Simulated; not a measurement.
# What LDA and CCSD(T) cost for C4H7NS

C4H7NS (SMILES CNCC#CS) has 13 atoms, and is taken here as neutral and with spin multiplicity 1. A run at the CCSD(T)/def2-TZVPP level (295 basis functions) took 5.0 min, on 4 threads of an AMD EPYC 9R45 (Zen 5).

Neighbour distances include: C–S 1.68 Å, C–N 1.45 Å, C–C 1.21 to 1.45 Å, S–H 1.35 Å. Single points, run with an electronic-structure code. Each one ran with 4 threads of an AMD EPYC 9R45 (Zen 5).

| Method | Basis | Energy (hartree) | Correlation energy (hartree) | HOMO–LUMO gap (eV) | Dipole (D) | Wall time | Notes |
| --- | --- | --- | --- | --- | --- | --- | --- |
| LDA | def2-TZVPP (295 functions) | −606.31354 | – | 4.15 | – | 1.1 s |  |
| BLYP-D4 | def2-TZVPP (295 functions) | −609.52054 | – | 4.24 | – | 1.6 s |  |
| B97M-V | def2-TZVPP (295 functions) | −609.48441 | – | 4.96 | – | 5.5 s |  |
| r²SCAN-D4 | def2-TZVPP (295 functions) | −609.43712 | – | 4.80 | 0.85 | 2.9 s | also forces |
| HSE06-D4 | def2-TZVPP (295 functions) | −609.18414 | – | 5.86 | – | 2.5 s |  |
| PBE0-D4 | def2-TZVPP (295 functions) | −609.20409 | – | 6.65 | – | 2.3 s |  |
| r²SCAN0-D4 | def2-TZVPP (295 functions) | −609.40845 | – | 6.96 | – | 3.2 s |  |
| PBE-QIDH | def2-TZVPP (295 functions) | −609.07676 | – | – | – | 4.1 s | 10 frozen orbitals |
| MP2 | def2-QZVPP (565 functions) | −608.66071 | −1.10237 | – | – | 17 s | 10 frozen orbitals |
| RPA@PBE | def2-TZVPP (295 functions) | −609.15622 | −1.68079 | – | – | 4.3 s | 10 frozen orbitals |
| CCSD(T) | def2-TZVPP (295 functions) | −608.66541 | −1.12778 | – | – | 5.0 min | 10 frozen orbitals |

On like hardware and at like settings, PBE-QIDH/def2-TZVPP took about 3.9 times as long as LDA/def2-TZVPP, RPA@PBE/def2-TZVPP about 4.1 times and CCSD(T)/def2-TZVPP about 290 times. No ratio to LDA/def2-TZVPP is drawn for r²SCAN-D4/def2-TZVPP or MP2/def2-QZVPP, since the runs differ in settings.

Each time is the wall time of a single run on a shared host, where other jobs can slow it. The program was a development build of December 2026, and later builds may differ in speed. Unless noted, its times include a search for a lower state from other starts. The results hold for the settings shown, and need not be converged.
